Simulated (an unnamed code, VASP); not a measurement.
# Timings for BaY3: PBE and r²SCAN

The system is a crystal of composition BaY3. A relaxation of cell and atoms at the r²SCAN level (4 atoms, 4×4×4 k mesh) took 22 min in VASP, with 1 MPI rank on an Intel Xeon.

Starting cell: 4 atoms, space group Pm-3m, edges of 5.299 Å, angles of 90°, 37.20 Å³ per atom. Relaxation of cell and atoms, run with the unnamed code. Settings: plane waves to 420 eV with PAW; a 4×4×4 k mesh; no spin polarisation; PBE. Result: relaxed volume 49.76 Å³/atom, no gap.

Starting cell: 4 atoms, space group Pm-3m, edges of 6.050 Å, angles of 90°, 55.36 Å³ per atom. Relaxation of cell and atoms, run with VASP 6.6.1. Settings: plane waves to 550 eV with PAW (Ba_sv, Y_sv); a 4×4×4 k mesh; no spin polarisation. r²SCAN took 22 min with 1 MPI rank on an Intel Xeon. Result: relaxed volume 37.95 Å³/atom, no gap.

The time of r²SCAN includes a first relaxation with PBE, which took 8.5 min.

Each step of the r²SCAN run was launched with `mpirun -np 1 vasp_std > vasp.out`.

Each time is the wall time of a single run on a shared host, where other jobs can slow it. Results belong to these settings; their convergence is not shown here.
